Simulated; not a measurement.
# Li2GeH2S: results and run times by method

Li2GeH2S has 6 atoms, and is taken here as neutral and with spin multiplicity 1. A run at the r²SCAN-D4/def2-SVP level (78 basis functions) took 2.5 s, on 1 thread of an Arm Neoverse V2. Every run below took under ten seconds.

Neighbour distances: Ge–S 2.07 Å, Li–Ge 2.69 to 2.88 Å, Li–S 2.37 to 2.56 Å, Li–H 1.43 to 1.47 Å. Single points, computed with an electronic-structure code. Each run used 1 thread of an Arm Neoverse V2.
- r²SCAN-D4 (def2-SVP, 78 functions; no search from other starts): 2.5 s; energy −2490.98519 hartree
- HF (STO-3G, 39 functions): 0.20 s; energy −2460.79781 hartree

No cost ratio is given, since the runs differ in settings.

The r²SCAN-D4/def2-SVP run was launched with `dft run input.yaml --threads 1 --pin off --max-ram 2610MiB --events-out events.jsonl --progress --plain --runs-dir runs`.

Times are wall-clock times, each measured once on a shared host, where other jobs can slow it. The program was a development build of December 2026, and later builds may differ in speed. Unless noted, its times include a search for a lower state from other starts. Results belong to these settings; their convergence is not shown here.
